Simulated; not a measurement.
What RPA@HF and revPBE0 cost for C2H9GaGeO

C2H9GaGeO has 14 atoms, and is taken here with a charge of +1 and with spin multiplicity 2. A run at the revPBE0-D3(BJ)-ATM/aug-cc-pVTZ level (463 basis functions) finished in 3.9 min, on 4 threads of an Arm Neoverse V1. Every run below took under five minutes.

Neighbour distances include: Ge–O 1.76 Å, Ga–O 1.80 Å, Ga–C 1.96 Å, Ge–H 1.54 to 1.55 Å. Single point, computed with an electronic-structure code. Settings: cc-pVDZ (141 functions); unrestricted. RPA@HF (21 frozen orbitals) took 20 s on 4 threads of an Arm Neoverse V1. Result: energy −4154.89177 hartree, correlation energy −0.77358 hartree.

Another geometry was used too. Neighbour distances: Ge–O 2.20 Å, Ga–O 2.25 Å, Ga–C 2.45 to 2.46 Å. No bond of normal length joins its 10 pieces, which come within 1.36 Å. The geometry need not be a minimum. Single point with forces, computed with an electronic-structure code. Settings: aug-cc-pVTZ (463 functions); unrestricted. revPBE0-D3(BJ)-ATM took 3.9 min on 4 threads of an Arm Neoverse V1. Result: energy −4157.84523 hartree.

The revPBE0-D3(BJ)-ATM/aug-cc-pVTZ run was launched with:
    dft run in.yaml --threads 4 --pin off --events-out ev --progress --plain --max-ram 10444MiB

Each time is the wall time of a single run on a host shared with other jobs, which makes it rough. The times of the program are those of a development build of December 2026. Unless noted, its times include a search for a lower state from other starts. Results belong to these settings; their convergence is not shown here.
